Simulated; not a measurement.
# InSiH2S at 2 levels of theory: results, times and hardware

InSiH2S (SMILES [SiH][In+][SH]) has 5 atoms, and is taken here with a charge of +1 and with spin multiplicity 1. A run at the r²SCAN-D4/def2-SVP level (72 basis functions) took 1.8 s, on 1 thread of an Intel Xeon Platinum 8259CL (Cascade Lake). Every run below took under ten seconds.

Neighbour distances: In–S 2.50 Å, In–Si 2.87 Å, S–H 1.34 Å, Si–H 1.51 Å. Single points, run with an electronic-structure code. Each one ran with 1 thread of an Intel Xeon Platinum 8259CL (Cascade Lake).

| Method | Basis | Energy (hartree) | HOMO–LUMO gap (eV) | Wall time | Notes |
| --- | --- | --- | --- | --- | --- |
| r²SCAN-D4 | def2-SVP (72 functions) | −878.52484 | 1.38 | 1.8 s | no search from other starts; core potential |
| HF | STO-3G (47 functions) | −6362.64935 | – | 0.95 s |  |

No ratio is drawn from the two times, since the runs differ in settings.

The r²SCAN-D4/def2-SVP run was launched with `dft run input.yaml --threads 1 --pin off --max-ram 2610MiB --events-out events.jsonl --progress --plain --runs-dir runs`.

Times are wall-clock times, each measured once on a shared host, where other jobs can slow it. The times of the program are those of a development build of December 2026. Unless noted, its times include a search for a lower state from other starts. The results hold for the settings shown, and need not be converged.
